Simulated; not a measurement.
# PNH2 at 10 levels of theory: results, times and hardware

PNH2 has 4 atoms, and is taken here with a charge of +1 and with spin multiplicity 2. A run at the CCSDT(Q)/cc-pVTZ level (92 basis functions) finished in 18 s, on one NVIDIA H100 GPU and 2 threads of an AMD EPYC 7R13 (Zen 3). Every run below took under a minute.

Neighbour distances: P–N 1.63 Å, N–H 1.01 Å. Single points, run with an electronic-structure code. Settings: unrestricted.

| Method | Basis | Energy (hartree) | Correlation energy (hartree) | Wall time | Hardware | Notes |
| --- | --- | --- | --- | --- | --- | --- |
| PBE | cc-pVTZ (92 functions) | −396.78963 | – | 1.4 s | 1 × NVIDIA H100 + 2 threads, AMD EPYC 7R13 (Zen 3) |  |
| r²SCAN | cc-pVTZ (92 functions) | −396.95337 | – | 2.1 s | 1 × NVIDIA H100 + 2 threads, AMD EPYC 7R13 (Zen 3) | also forces |
| HF | cc-pVTZ (92 functions) | −396.10106 | – | 1.6 s | 1 thread, AMD EPYC 7R13 (Zen 3) |  |
| B3LYP | cc-pVTZ (92 functions) | −397.03325 | – | 1.5 s | 1 × NVIDIA H100 + 2 threads, AMD EPYC 7R13 (Zen 3) |  |
| HSE06 | cc-pVTZ (92 functions) | −396.80792 | – | 1.7 s | 1 × NVIDIA H100 + 2 threads, AMD EPYC 7R13 (Zen 3) |  |
| ωB97M-V | cc-pVTZ (92 functions) | −396.97147 | – | 2.4 s | 1 × NVIDIA H100 + 2 threads, AMD EPYC 7R13 (Zen 3) | also forces |
| B2PLYP | cc-pVTZ (92 functions) | −396.85025 | – | 2.4 s | 1 × NVIDIA H100 + 2 threads, AMD EPYC 7R13 (Zen 3) | 6 frozen orbitals |
| RPA@PBE | cc-pVTZ (92 functions) | −396.61564 | −0.53836 | 2.5 s | 1 × NVIDIA H100 + 2 threads, AMD EPYC 7R13 (Zen 3) | 6 frozen orbitals |
| CCSD(T) | def2-TZVPP (101 functions) | −396.44855 | −0.34919 | 5.0 s | 1 × NVIDIA H100 + 2 threads, AMD EPYC 7R13 (Zen 3) | 6 frozen orbitals |
| CCSD(T) | def2-QZVPP (187 functions) | −396.48080 | −0.36924 | 16 s | 4 threads, Arm Neoverse V2 | 6 frozen orbitals |
| CCSDT(Q) | cc-pVTZ (92 functions) | −396.45339 | −0.35232 | 18 s | 1 × NVIDIA H100 + 2 threads, AMD EPYC 7R13 (Zen 3) | 6 frozen orbitals |

No ratio to PBE/cc-pVTZ is drawn for the higher levels, because of different hardware or settings or searches for a lower state.

The CCSDT(Q)/cc-pVTZ run was launched with `dft run in.yaml --threads 2 --pin off --events-out ev --progress --plain --max-ram 16896MiB --backend cuda --devices 0, --max-vram 18GiB`.

Each time is the wall time of a single run on a host shared with other jobs, which makes it rough. Other jobs may have used the GPU too. The times of the program are those of a development build of December 2026. Unless noted, its times include a search for a lower state from other starts. Results belong to these settings; their convergence is not shown here.
